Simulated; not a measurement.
# Timings for C5H9NO: HF and r²SCAN

C5H9NO (SMILES O=CNC1CCC1) has 16 atoms, and is taken here as neutral and with spin multiplicity 1. A run at the r²SCAN-D4/def2-SVP level (143 basis functions) finished in 1.8 s, on 4 threads of an Arm Neoverse V1.

Neighbour distances include: C–O 1.20 Å, C–N 1.35 to 1.44 Å, C–C 1.54 Å, N–H 1.01 Å. Single points, computed with an electronic-structure code. Each run used 4 threads of an Arm Neoverse V1.

| Method | Basis | Energy (hartree) | Wall time | Notes |
| --- | --- | --- | --- | --- |
| r²SCAN-D4 | def2-SVP (143 functions) | −325.48073 | 1.8 s | no search from other starts |
| HF | STO-3G (44 functions) | −319.81934 | 0.18 s |  |

No ratio is drawn from the two times, since the runs differ in settings.

The r²SCAN-D4/def2-SVP run was launched with `dft run input.yaml --threads 4 --pin off --max-ram 7830MiB --events-out events.jsonl --progress --plain --runs-dir runs`.

Each time is the wall time of a single run on a shared host, where other jobs can slow it. The times of the program are those of a development build of December 2026. Unless noted, its times include a search for a lower state from other starts. Results belong to these settings; their convergence is not shown here.
